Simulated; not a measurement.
AlSnSiNH6: results and run times by method

AlSnSiNH6 has 10 atoms, and is taken here as neutral and with spin multiplicity 1. A run at the r²SCAN-D4/def2-SVP level (106 basis functions) needed 1.1 s, on 2 threads of an Intel Xeon 6975P-C (Granite Rapids).

Neighbour distances include: Al–Sn 2.53 Å, Si–N 1.76 Å, Al–N 1.80 Å, Sn–H 1.82 Å. Single points, computed with an electronic-structure code. Each run used 2 threads of an Intel Xeon 6975P-C (Granite Rapids).

Method     Basis                     Energy (hartree)  HOMO–LUMO gap (eV)  Wall time  Notes
r²SCAN-D4  def2-SVP (106 functions)  −804.37458        4.04                1.1 s      no search from other starts; core potential
HF         STO-3G (56 functions)     −6545.11508       –                   0.34 s

No ratio is drawn from the two times, since the runs differ in settings.

The r²SCAN-D4/def2-SVP run was launched with:
    dft run input.yaml --threads 2 --pin off --max-ram 4350MiB --events-out events.jsonl --progress --plain --runs-dir runs

Each time is the wall time of a single run on a host shared with other jobs, which makes it rough. The times of the program are those of a development build of December 2026. Unless noted, its times include a search for a lower state from other starts. Results belong to these settings; their convergence is not shown here.
